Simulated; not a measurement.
# What PBEsol and r²SCAN cost for Ga8BiAs7

The system is a periodic cell of composition Ga8BiAs7. A run at the r²SCAN level (64 atoms, 1×1×1 shifted k mesh) finished in 5.1 s, on one NVIDIA GB200 GPU and 8 threads of an Arm Neoverse V2.

Cell: 64 atoms, edges of 11.483 Å, angles of 90°, 23.66 Å³ per atom. Single point with forces, populations and analysis of states, computed with an electronic-structure code. Settings: plane waves to 500 eV with PAW; a 1×1×1 shifted k mesh; no spin polarisation; symmetry off. r²SCAN took 5.1 s on one NVIDIA GB200 GPU and 8 threads of an Arm Neoverse V2. Result: gap 1.26 eV, largest force 0.035 eV/Å.

Starting cell: 64 atoms, space group P1, edges of 11.483 Å, angles of 90°, 23.66 Å³ per atom. Relaxation of the atoms and part of the cell, run with an electronic-structure code. Further output: populations. Settings: plane waves to 420 eV with PAW; a 1×1×1 shifted k mesh; no spin polarisation; symmetry off. PBEsol took 5.5 s on one NVIDIA GB200 GPU and 8 threads of an Arm Neoverse V2. Result: relaxed volume 23.66 Å³/atom, gap 0.84 eV.

The r²SCAN run was launched with `dft run in.yaml --threads 8 --pin off --max-ram 118750MiB --runs-dir r --events-out ev --progress --plain --backend cuda --devices 0, --max-vram 170GiB`.

Each time is the wall time of a single run on a shared host, where other jobs can slow it. Other jobs may have used the GPU too. The times of the program are those of a development build of December 2026. Gaps are read on the k mesh, which can miss the band edges. Results belong to these settings; their convergence is not shown here.
